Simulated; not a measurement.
# InSi46C48 at 2 levels of theory: results, times and hardware

The system is a supercell of composition InSi46C48 with a charge of +2 per cell. A run at the HSE06 level (95 atoms, 1×1×1 shifted k mesh) finished in 73 s, on one NVIDIA GB300 GPU and 8 threads of an Arm Neoverse V2. Every run below took under five minutes.

Cell: 95 atoms, edges of 9.234, 10.663 and 10.076 Å, angles of 90°, 10.44 Å³ per atom. Single point with forces, populations and analysis of states, computed with an electronic-structure code. Settings: plane waves to 420 eV with PAW; a 1×1×1 shifted k mesh; spin-polarised; symmetry off. HSE06 took 73 s on one NVIDIA GB300 GPU and 8 threads of an Arm Neoverse V2. Result: largest force 0.523 eV/Å.

At one k point in this cell, the results of HSE06 may be off. The forces show that the atoms are well away from equilibrium.

Starting cell: 95 atoms, edges of 9.234, 10.663 and 10.076 Å, angles of 90°, 10.44 Å³ per atom. Its atoms' positions may differ from those above. Relaxation of the atoms, run with an electronic-structure code. Further output: populations. Settings: plane waves to 420 eV with PAW; a 1×1×1 shifted k mesh; spin-polarised; symmetry off. PBEsol took 16 s on one NVIDIA GB300 GPU and 8 threads of an Arm Neoverse V2. Result: gap 0.12 eV, net moment 1.00 μB.

The HSE06 run was launched with `dft run in.yaml --threads 8 --pin off --max-ram 118750MiB --runs-dir r --events-out ev --progress --plain --backend cuda --devices 0,`.

Times are wall-clock times, each measured once on a host shared with other jobs, which makes it rough. Other jobs may have used the GPU too. The times of the program are those of a development build of December 2026. With spin, its times can include a search for a lower state. Gaps lie between the cell's highest filled and lowest empty level on the k mesh. Some runs may not have reached the lowest state. The results hold for the settings shown, and need not be converged.
